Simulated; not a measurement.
# BSiH3OBrCl: results and run times by method

BSiH3OBrCl (SMILES ClBO[SiH2]Br) has 8 atoms, and is taken here as neutral and with spin multiplicity 3, which need not be its ground state. A run at the PBE0/def2-TZVPD level (250 basis functions) finished in 70 s, on 2 threads of an Arm Neoverse V1. Every run below took under five minutes.

Neighbour distances include: Si–Br 2.23 Å, B–Cl 1.78 Å, Si–O 1.68 Å, B–O 1.34 Å. Single point, computed with an electronic-structure code. Settings: def2-TZVPD (250 functions); unrestricted. PBE0 took 70 s on 2 threads of an Arm Neoverse V1. Result: energy −3425.05691 hartree.

Another geometry was used too. Neighbour distances include: Si–Br 2.19 Å, B–Cl 1.72 Å, Si–O 1.62 Å, B–O 1.31 Å. Single point, computed with an electronic-structure code. Settings: def2-SVP (111 functions); unrestricted; no search from other starts. r²SCAN-D4 took 5.4 s on 2 threads of an Arm Neoverse V1. Result: energy −3424.92473 hartree.

The PBE0/def2-TZVPD run was launched with `dft run input.yaml --threads 2 --pin off --max-ram 4350MiB --events-out events.jsonl --progress --plain --runs-dir runs`.

Times are wall-clock times, each measured once on a shared host, where other jobs can slow it. The program was a development build of December 2026, and later builds may differ in speed. Unless noted, its times include a search for a lower state from other starts. Results belong to these settings; their convergence is not shown here.
